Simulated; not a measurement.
# Timings for C6H11N: r²SCAN, CCSD(T) and more

C6H11N (SMILES C=CC1CCC1N) has 18 atoms, and is taken here as neutral and with spin multiplicity 1. A run at the CCSD(T)/def2-SVP level (153 basis functions) took 65 s, on 2 threads of an Arm Neoverse V2. Every run below took under five minutes.

Neighbour distances: C–N 1.44 Å, C–C 1.34 to 1.59 Å, N–H 1.02 Å, C–H 1.09 to 1.10 Å. Single points, computed with an electronic-structure code. Hardware for each run: 2 threads of an Arm Neoverse V2.

| Method | Basis | Energy (hartree) | Correlation energy (hartree) | Wall time | Notes |
| --- | --- | --- | --- | --- | --- |
| MP2 | def2-TZVPP (371 functions) | −289.32967 | −1.21905 | 17 s | 7 frozen orbitals |
| CCSD(T) | def2-SVP (153 functions) | −288.90263 | −1.10913 | 65 s | 7 frozen orbitals |

No cost ratio is given, since the runs differ in settings.

Another geometry was used too. Neighbour distances: C–N 1.44 Å, C–C 1.32 to 1.55 Å, N–H 1.01 Å, C–H 1.08 to 1.09 Å. Single point, computed with an electronic-structure code. Settings: def2-SVP (153 functions); no search from other starts. r²SCAN-D4 took 2.0 s on 4 threads of an Arm Neoverse V1. Result: energy −289.56338 hartree.

The CCSD(T)/def2-SVP run was launched with `dft run input.yaml --threads 2 --pin off --max-ram 5220MiB --events-out events.jsonl --progress --plain --runs-dir runs`.

Times are wall-clock times, each measured once on a host shared with other jobs, which makes it rough. The program was a development build of December 2026, and later builds may differ in speed. Unless noted, its times include a search for a lower state from other starts. The results hold for the settings shown, and need not be converged.
